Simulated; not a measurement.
# CH4BeGe: results and run times by method

CH4BeGe (SMILES [BeH][CH2][GeH]) has 7 atoms, and is taken here as neutral and with spin multiplicity 3, which need not be its ground state. A run at the PBE0/def2-TZVPD level (149 basis functions) needed 4.8 s, on 2 threads of an Arm Neoverse V1.

Neighbour distances include: Ge–C 1.96 Å, Be–C 1.67 Å, Ge–H 1.60 Å, C–H 1.09 to 1.10 Å. Single point, computed with an electronic-structure code. Settings: def2-TZVPD (149 functions); unrestricted. PBE0 took 4.8 s on 2 threads of an Arm Neoverse V1. Result: energy −2131.82184 hartree.

Another geometry was used too. Neighbour distances include: Ge–C 2.00 Å, Be–C 1.70 Å, Ge–H 1.66 Å, C–H 1.09 Å. Single point, run with an electronic-structure code. Settings: def2-SVP (75 functions); unrestricted; no search from other starts. r²SCAN-D4 took 2.2 s on 2 threads of an Arm Neoverse V1. Result: energy −2131.80157 hartree.

The PBE0/def2-TZVPD run was launched with `dft run input.yaml --threads 2 --pin off --max-ram 4350MiB --events-out events.jsonl --progress --plain --runs-dir runs`.

Each time is the wall time of a single run on a shared host, where other jobs can slow it. The program was a development build of December 2026, and later builds may differ in speed. Unless noted, its times include a search for a lower state from other starts. The results hold for the settings shown, and need not be converged.
